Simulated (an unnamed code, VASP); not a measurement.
# How long does B3LYP take for CoP?

The system is a crystal of composition CoP. A relaxation of cell and atoms at the B3LYP level (2 atoms, 5×5×5 k mesh) took 50 min in VASP, with 1 MPI rank on an Intel Xeon.

Cell: 2 atoms, space group Fm-3m, edges of 3.268 Å, angles of 60°, 12.34 Å³ per atom. Single points with forces and stress, run with the unnamed code.
- PBE (plane waves to 420 eV with PAW; 10×10×10 mesh; no spin polarisation): no gap, pressure 0.0 GPa
- r²SCAN (plane waves to 500 eV with PAW; 6×6×6 mesh; spin-polarised): no gap, pressure −0.8 GPa, net moment 0.48 μB
- PBEsol0 (plane waves to 420 eV with PAW; 5×5×5 mesh; spin-polarised): no gap, pressure −6.9 GPa, net moment 0.21 μB

No ratio to PBE is drawn for r²SCAN or PBEsol0, since the runs differ in hardware and settings.

The starting cell is the same as above. Relaxation of cell and atoms, run with VASP 6.6.1. Further output: populations. Settings: plane waves to 600 eV with PAW (Co, P); a 5×5×5 k mesh; spin-polarised. B3LYP took 50 min with 1 MPI rank on an Intel Xeon. Result: relaxed volume 12.90 Å³/atom, no gap, net moment 0.21 μB.

The time of B3LYP includes a first relaxation with PBE, which took 25 s.

Each step of the B3LYP run was launched with `mpirun -np 1 vasp_std > vasp.out`.

Times are wall-clock times, each measured once on a shared host, where other jobs can slow it. The 5×5×5 mesh is coarse, and a denser one would cost more. Some runs may not have reached the lowest state. Results belong to these settings; their convergence is not shown here.
